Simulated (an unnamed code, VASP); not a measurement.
# How long does r²SCAN take for SnF4?

The system is a crystal of composition SnF4. A relaxation of cell and atoms at the r²SCAN+rVV10 level (10 atoms, 6×6×6 k mesh) needed 3.8 min in the unnamed code, on 2 threads of an AMD EPYC 7R13 (Zen 3).

Starting cell: 10 atoms, space group Cmmm, edges of 5.793, 5.793 and 7.386 Å, angles of 129.6°, 129.6° and 69.4°, 14.66 Å³ per atom. Relaxation of cell and atoms, computed with the unnamed code. Settings: plane waves to 500 eV with PAW; a 6×6×6 k mesh; no spin polarisation. r²SCAN+rVV10 took 3.8 min on 2 threads of an AMD EPYC 7R13 (Zen 3). Result: relaxed volume 12.61 Å³/atom, gap 4.27 eV.

The cell is the same as at the start above. Single point with forces and stress, run with VASP 6.6.1. Settings: plane waves to 600 eV with PAW (F, Sn_d); a 6×6×4 k mesh; no spin polarisation; PBEsol with 1 MPI rank on an AMD EPYC (Zen 5). Result: gap 3.71 eV, pressure 0.6 GPa, largest force 0.190 eV/Å.

The r²SCAN+rVV10 run was launched with `dft run input.yaml --threads 2 --pin off --max-ram 20275MiB --backend cpu --events-out ev --progress --plain --runs-dir out`.

Times are wall-clock times, each measured once on a host shared with other jobs, which makes it rough. The unnamed code was a development build of December 2026, and later builds may differ in speed. Gaps are read on the k mesh, which can miss the band edges. Results belong to these settings; their convergence is not shown here.
